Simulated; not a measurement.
# What PBE and RPA@PBE cost for As5P

As5P has 6 atoms, and is taken here with a charge of +1 and with spin multiplicity 2. A run at the RPA@PBE/def2-TZVP level (277 basis functions) needed 25 s, on 4 threads of an Arm Neoverse V2, building on an earlier run. Every run below took under five minutes.

Neighbour distances: As–As 2.29 to 2.50 Å, As–P 2.29 to 2.35 Å. Single points, computed with an electronic-structure code. Settings: unrestricted. Hardware for each run: 4 threads of an Arm Neoverse V2.

| Method | Basis | Energy (hartree) | Correlation energy (hartree) | Wall time | Notes |
| --- | --- | --- | --- | --- | --- |
| PBE-D4 | def2-SVP (178 functions) | −11517.30638 | – | 6.5 s | no search from other starts; started from an earlier run |
| r²SCAN-D4 | def2-SVP (178 functions) | −11519.05557 | – | 22 s | no search from other starts; started from an earlier run |
| HF | 6-31G (148 functions) | −11509.67020 | – | 19 s | no search from other starts |
| B3LYP-D4 | 6-31G (148 functions) | −11518.92199 | – | 11 s | no search from other starts |
| PBE0-D4 | def2-SVP (178 functions) | −11517.62341 | – | 38 s | started from an earlier run |
| B2PLYP | def2-SVP (178 functions) | −11517.04891 | – | 26 s | 50 frozen orbitals; no search from other starts; started from an earlier run |
| MP2 | def2-TZVP (277 functions) | −11512.97669 | −1.39853 | 59 s | 50 frozen orbitals; no search from other starts; started from an earlier run |
| RPA@PBE | def2-TZVP (277 functions) | −11513.53876 | −2.09038 | 25 s | 50 frozen orbitals; no search from other starts; started from an earlier run |

On like hardware and at like settings, B3LYP-D4/6-31G took about 0.55 times as long as HF/6-31G. A ratio under one can come from fewer iterations or a quieter host. No ratio to HF/6-31G is drawn for the other higher levels, since the runs differ in settings. ⟨S²⟩ of the unrestricted determinant reaches 1.33, against 0.75 for a pure spin state.

The RPA@PBE/def2-TZVP run was launched with `dft run in.yaml --threads 4 --pin off --events-out ev --progress --plain --max-ram 4787MiB`.

Times are wall-clock times, each measured once on a shared host, where other jobs can slow it. The times of the program are those of a development build of December 2026. Unless noted, its times include a search for a lower state from other starts. The results hold for the settings shown, and need not be converged.
